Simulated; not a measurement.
# MgCo6Ge6: results and run times by method

The system is a crystal of composition MgCo6Ge6. A run at the r²SCAN level (13 atoms, 7×7×4 k mesh) needed 15 s, on 4 threads of an AMD EPYC 9R14 (Zen 4). Every run below took under five minutes.

Cell: 13 atoms, space group P6/mmm, edges of 5.071, 5.071 and 7.745 Å, angles of 90°, 90° and 120°, 13.27 Å³ per atom. Single points with forces, stress and fields on a grid, computed with an electronic-structure code.

| Method | Basis | k mesh | Gap (eV) | Pressure (GPa) | Largest force (eV/Å) | Wall time | Hardware | Notes |
| --- | --- | --- | --- | --- | --- | --- | --- | --- |
| LDA | PAW, 420 eV | 9×9×6 | none | −12.1 | 0.258 | 2.1 min | 4 threads, Arm Neoverse N1 | spin-polarised; also Bader charges and populations |
| PBE | PAW (an earlier set), 420 eV | 7×7×4 | none | −0.9 | 0.171 | 14 s | 4 threads, AMD EPYC 9R14 (Zen 4) | no spin polarisation |
| r²SCAN | PAW (an earlier set), 500 eV | 7×7×4 | none | −6.4 | 0.211 | 15 s | 4 threads, AMD EPYC 9R14 (Zen 4) | no spin polarisation |

No ratio to PBE is drawn for r²SCAN, since the runs differ in settings.

The r²SCAN run was launched with `dft run input.yaml --threads 4 --pin off --max-ram 10240MiB --backend cpu --events-out ev --progress --plain --runs-dir out`.

Times are wall-clock times, each measured once on a host shared with other jobs, which makes it rough. The program was a development build of December 2026, and later builds may differ in speed. With spin, its times can include a search for a lower state. The results hold for the settings shown, and need not be converged.
